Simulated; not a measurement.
# The cost of calculations on ZnSbO2

The system is a periodic cell of composition ZnSbO2. A run at the r²SCAN level (8 atoms, 6×6×6 k mesh) finished in 14 min, on 1 thread of an Intel Xeon at 2.7 GHz.

Cell: 8 atoms, space group P1, edges of 5.136, 5.272 and 5.876 Å, angles of 83.3°, 86.8° and 72.7°, 18.85 Å³ per atom. Single points, computed with an electronic-structure code. Settings: a 6×6×6 k mesh; no spin polarisation. Hardware for each run: 1 thread of an Intel Xeon at 2.7 GHz.
- PBE (plane waves to 420 eV with PAW; started from an earlier run; also analysis of states): 84 s; gap 1.34 eV
- r²SCAN (plane waves to 500 eV with PAW; also forces, stress, bands on a path, DOS, Bader charges, populations and fields on a grid): 14 min; gap 1.56 eV, pressure −3.7 GPa, largest force 0.611 eV/Å

No cost ratio is given, since the runs differ in settings. The forces show that the atoms are well away from equilibrium.

The r²SCAN run was launched with `dft run input.yaml --threads 1 --pin off --max-ram 2560MiB --backend cpu --events-out ev --progress --plain --runs-dir out`.

Each time is the wall time of a single run on a host shared with other jobs, which makes it rough. The times of the program are those of a development build of December 2026. Gaps are read on the k mesh, which can miss the band edges. Results belong to these settings; their convergence is not shown here.
